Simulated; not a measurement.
How long does r²SCAN take for C5H9O2P?

C5H9O2P (SMILES CC#CP(=O)(O)CC) has 17 atoms, and is taken here as neutral and with spin multiplicity 1. A run at the r²SCAN-D4/def2-SVP level (161 basis functions) needed 3.6 s, on 2 threads of an Intel Xeon at 2.7 GHz. Every run below took under ten seconds.

Neighbour distances include: P–O 1.47 to 1.61 Å, C–P 1.77 to 1.83 Å, C–C 1.20 to 1.52 Å, O–H 0.96 Å. Single points, run with an electronic-structure code. Each one ran with 2 threads of an Intel Xeon at 2.7 GHz.

Method     Basis                     Energy (hartree)  Wall time  Notes
r²SCAN-D4  def2-SVP (161 functions)  −687.15748        3.6 s      no search from other starts
HF         STO-3G (53 functions)     −676.69142        0.65 s

No ratio is drawn from the two times, since the runs differ in settings.

The r²SCAN-D4/def2-SVP run was launched with:
    dft run input.yaml --threads 2 --pin off --max-ram 5220MiB --events-out events.jsonl --progress --plain --runs-dir runs

Each time is the wall time of a single run on a shared host, where other jobs can slow it. The times of the program are those of a development build of December 2026. Unless noted, its times include a search for a lower state from other starts. Results belong to these settings; their convergence is not shown here.
